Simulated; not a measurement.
# The cost of calculations on Zn36SO35

The system is a supercell of composition Zn36SO35 with a charge of −1 per cell. A run at the HSE06 level (72 atoms, 1×1×1 k mesh) needed 7.1 min, on 8 threads of an Intel Xeon at 2.5 GHz (Skylake/Cascade Lake), building on an earlier run. Every run below took under ten minutes.

Cell: 72 atoms, edges of 9.840, 9.840 and 10.588 Å, angles of 90°, 90° and 120°, 12.33 Å³ per atom. Single points with forces, run with an electronic-structure code. Settings: spin-polarised; total moment held. Each one ran with 8 threads of an Intel Xeon at 2.5 GHz (Skylake/Cascade Lake).
- PBE (plane waves to 420 eV with PAW (an earlier set); 2×2×2 shifted mesh; started from an earlier run; also populations, field gradients and analysis of states): 3.8 min; no gap, largest force 0.047 eV/Å, net moment 1.00 μB
- r²SCAN (plane waves to 500 eV with PAW (an earlier set); 2×2×2 shifted mesh): 7.4 min; no gap, largest force 0.120 eV/Å, net moment 1.00 μB
- HSE06 (plane waves to 420 eV with PAW (an earlier set); 1×1×1 mesh; started from an earlier run; also populations, field gradients and analysis of states): 7.1 min; gap 0.30 eV, largest force 0.146 eV/Å, net moment 1.00 μB

No ratio to PBE is drawn for r²SCAN or HSE06, since the runs differ in settings. At one k point in this cell, the results of HSE06 may be off.

The HSE06 run was launched with `dft run input.yaml --threads 8 --pin off --max-ram 19783MiB --backend cpu --events-out ev --progress --plain --runs-dir out`.

Times are wall-clock times, each measured once on a host shared with other jobs, which makes it rough. The program was a development build of December 2026, and later builds may differ in speed. With spin, its times can include a search for a lower state. Gaps lie between the cell's highest filled and lowest empty level on the k mesh. The 1×1×1 mesh is coarse, and a denser one would cost more. The results hold for the settings shown, and need not be converged.
